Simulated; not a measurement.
# How long does r²SCAN take for C6H6N3?

C6H6N3 (SMILES C#Cc1c[n+](C)cnn1) has 15 atoms, and is taken here with a charge of +1 and with spin multiplicity 1. A run at the r²SCAN-D4/def2-SVP level (156 basis functions) finished in 1.4 s, on 4 threads of an Intel Xeon Platinum 8488C (Sapphire Rapids). Every run below took under ten seconds.

Neighbour distances: N–N 1.28 Å, C–N 1.30 to 1.44 Å, C–C 1.20 to 1.41 Å, C–H 1.05 to 1.09 Å. Single points, run with an electronic-structure code. Each one ran with 4 threads of an Intel Xeon Platinum 8488C (Sapphire Rapids).

| Method | Basis | Energy (hartree) | Wall time | Notes |
| --- | --- | --- | --- | --- |
| r²SCAN-D4 | def2-SVP (156 functions) | −395.59068 | 1.4 s | no search from other starts |
| HF | STO-3G (51 functions) | −388.80099 | 0.22 s |  |

No cost ratio is given, since the runs differ in settings.

The r²SCAN-D4/def2-SVP run was launched with `dft run input.yaml --threads 4 --pin off --max-ram 7830MiB --events-out events.jsonl --progress --plain --runs-dir runs`.

Each time is the wall time of a single run on a shared host, where other jobs can slow it. The times of the program are those of a development build of December 2026. Unless noted, its times include a search for a lower state from other starts. The results hold for the settings shown, and need not be converged.
